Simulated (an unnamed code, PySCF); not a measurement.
# C4H5BF2: results and run times by method

C4H5BF2 (SMILES FB(F)C1C2CC21) has 12 atoms, and is taken here as neutral and with spin multiplicity 1.

Neighbour distances: B–F 1.32 Å, C–C 1.47 to 1.52 Å, B–C 1.56 Å, C–H 1.07 to 1.09 Å. Single points, computed with the unnamed code. Each one ran with 2 threads of an Intel Xeon at 2.7 GHz.

| Method | Basis | Energy (hartree) | Wall time | Notes |
| --- | --- | --- | --- | --- |
| r²SCAN-D4 | def2-SVP (123 functions) | −379.53970 | 2.0 s | no search from other starts |
| HF | STO-3G (40 functions) | −373.00585 | 0.35 s |  |

No ratio is drawn from the two times, since the runs differ in settings.

Another geometry was used too. Neighbour distances: B–F 1.32 Å, C–C 1.47 to 1.51 Å, B–C 1.58 Å, C–H 1.07 to 1.09 Å. NMR calculation with fields on a grid, computed with PySCF 2.14.0 (with in-house routines). Settings: aug-cc-pVDZ (206 functions); density fitting; PBE0. Result: mean C shielding 182.2 ppm, mean H shielding 30.51 ppm, HOMO–LUMO gap 7.29 eV.

The r²SCAN-D4/def2-SVP run was launched with `dft run input.yaml --threads 2 --pin off --max-ram 4350MiB --events-out events.jsonl --progress --plain --runs-dir runs`.

Each time is the wall time of a single run on a shared host, where other jobs can slow it. The unnamed code was a development build of December 2026, and later builds may differ in speed. Unless noted, its times include a search for a lower state from other starts. The results hold for the settings shown, and need not be converged.
